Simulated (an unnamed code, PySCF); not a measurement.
# How long does CCSD(T) take for C3H11B2NSi?

C3H11B2NSi (SMILES BN1B[SiH2]CC1C) has 18 atoms, and is taken here as neutral and with spin multiplicity 1. A run at the CCSD(T)/def2-SVP level (157 basis functions) needed 37 s in the unnamed code, on 4 threads of an Arm Neoverse V2.

Neighbour distances include: Si–C 1.92 Å, B–Si 2.02 Å, C–N 1.50 Å, C–C 1.53 to 1.54 Å. Single points, computed with the unnamed code. Each run used 4 threads of an Arm Neoverse V2.
- MP2 (def2-TZVPP, 382 functions; 11 frozen orbitals): 11 s; energy −513.93737 hartree, correlation energy −1.04693 hartree
- CCSD(T) (def2-SVP, 157 functions; 11 frozen orbitals): 37 s; energy −513.52140 hartree, correlation energy −0.97262 hartree

No cost ratio is given, since the runs differ in settings.

Another geometry was used too. Neighbour distances include: Si–C 1.92 Å, B–Si 1.95 Å, C–N 1.48 Å, B–N 1.41 Å. NMR calculation with field gradients, run with PySCF 2.14.0 (with in-house routines). Settings: pcSseg-1 (181 functions); density fitting; PBE0. Result: mean C shielding 147.4 ppm, mean H shielding 28.30 ppm, HOMO–LUMO gap 6.12 eV.

Another geometry was used too. Neighbour distances include: Si–C 1.91 Å, B–Si 1.95 Å, C–N 1.48 Å, C–C 1.53 Å. Single point, run with the unnamed code. Settings: def2-SVP (157 functions); no search from other starts. r²SCAN-D4 took 2.6 s on 4 threads of an Arm Neoverse V2. Result: energy −514.48988 hartree.

The CCSD(T)/def2-SVP run was launched with `dft run input.yaml --threads 4 --pin off --max-ram 7830MiB --events-out events.jsonl --progress --plain --runs-dir runs`.

Each time is the wall time of a single run on a host shared with other jobs, which makes it rough. The times of the unnamed code are those of a development build of December 2026. Unless noted, its times include a search for a lower state from other starts. The results hold for the settings shown, and need not be converged.
